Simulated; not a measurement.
# The cost of calculations on GeSiHO

GeSiHO has 4 atoms, and is taken here with a charge of +1 and with spin multiplicity 1. A run at the CCSDT(Q)/cc-pVDZ level (64 basis functions) needed 68 s, on 1 thread of an Arm Neoverse V1. Every run below took under five minutes.

Neighbour distances: Ge–Si 2.35 Å, Ge–O 2.10 Å, Si–O 1.80 Å, O–H 0.96 Å. Single points, computed with an electronic-structure code. Each run used 1 thread of an Arm Neoverse V1.

| Method | Basis | Energy (hartree) | Correlation energy (hartree) | HOMO–LUMO gap (eV) | Wall time | Notes |
| --- | --- | --- | --- | --- | --- | --- |
| PBE | cc-pVDZ (64 functions) | −2441.44521 | – | – | 9.0 s | unrestricted |
| r²SCAN | cc-pVDZ (64 functions) | −2441.89909 | – | – | 25 s | unrestricted; also forces |
| HF | cc-pVDZ (64 functions) | −2439.42204 | – | 7.33 | 1.1 s |  |
| B3LYP | cc-pVDZ (64 functions) | −2442.04418 | – | – | 12 s | unrestricted |
| HSE06 | cc-pVDZ (64 functions) | −2441.50656 | – | – | 15 s | unrestricted |
| PBE0 | cc-pVDZ (64 functions) | −2441.51070 | – | – | 2.5 s |  |
| B2PLYP | cc-pVDZ (64 functions) | −2441.37710 | – | – | 16 s | 20 frozen orbitals; unrestricted |
| MP2 | cc-pVDZ (64 functions) | −2457.44664 | −0.30342 | – | 15 s | 20 frozen orbitals; unrestricted; scalar-relativistic; also forces |
| RPA@PBE | cc-pVDZ (64 functions) | −2439.92163 | −0.53255 | – | 11 s | 20 frozen orbitals; unrestricted |
| MRCISD+Q(8,8) | cc-pVDZ (64 functions) | −2439.78497 | – | – | 44 s | frozen core |
| CCSD(T) | cc-pVDZ (64 functions) | −2439.78620 | −0.36416 | – | 6.0 s | 20 frozen orbitals; also forces |
| CCSD(T) | aug-cc-pVDZ (95 functions) | −2439.81925 | −0.38351 | – | 24 s | 20 frozen orbitals; also forces |
| BCCD(T) | cc-pVDZ (64 functions) | −2439.78643 | −0.36439 | – | 3.9 s | 20 frozen orbitals |
| CCSDT(Q) | cc-pVDZ (64 functions) | −2439.78872 | −0.36667 | – | 68 s | 20 frozen orbitals |

With matching settings and hardware, MRCISD+Q(8,8)/cc-pVDZ took about 18 times as long as PBE0/cc-pVDZ, BCCD(T)/cc-pVDZ about 1.6 times and CCSDT(Q)/cc-pVDZ about 28 times. No ratio to PBE0/cc-pVDZ is drawn for the other higher levels, since the runs differ in settings. ⟨S²⟩ of the unrestricted determinant reaches 0.90, against 0.00 for a pure spin state. CCSDT(Q)/cc-pVDZ lies 2.52 millihartree below CCSD(T)/cc-pVDZ.

The CCSDT(Q)/cc-pVDZ run was launched with `dft run in.yaml --threads 1 --pin off --events-out ev --progress --plain --max-ram 2393MiB`.

Times are wall-clock times, each measured once on a host shared with other jobs, which makes it rough. The program was a development build of December 2026, and later builds may differ in speed. Unless noted, its times include a search for a lower state from other starts. The results hold for the settings shown, and need not be converged.
